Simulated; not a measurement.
# C6H10S: results and run times by method

C6H10S (SMILES C=CC(=S)C(C)C) has 17 atoms, and is taken here as neutral and with spin multiplicity 1. A run at the r²SCAN-D4/def2-SVP level (152 basis functions) finished in 1.9 s, on 4 threads of an Arm Neoverse V1. Every run below took under ten seconds.

Neighbour distances: C–S 1.64 Å, C–C 1.33 to 1.53 Å, C–H 1.08 to 1.09 Å. Single points, run with an electronic-structure code. Each run used 4 threads of an Arm Neoverse V1.
- r²SCAN-D4 (def2-SVP, 152 functions; no search from other starts): 1.9 s; energy −632.34471 hartree
- HF (STO-3G, 49 functions): 0.20 s; energy −623.35748 hartree

No cost ratio is given, since the runs differ in settings.

The r²SCAN-D4/def2-SVP run was launched with `dft run input.yaml --threads 4 --pin off --max-ram 7830MiB --events-out events.jsonl --progress --plain --runs-dir runs`.

Times are wall-clock times, each measured once on a shared host, where other jobs can slow it. The times of the program are those of a development build of December 2026. Unless noted, its times include a search for a lower state from other starts. Results belong to these settings; their convergence is not shown here.
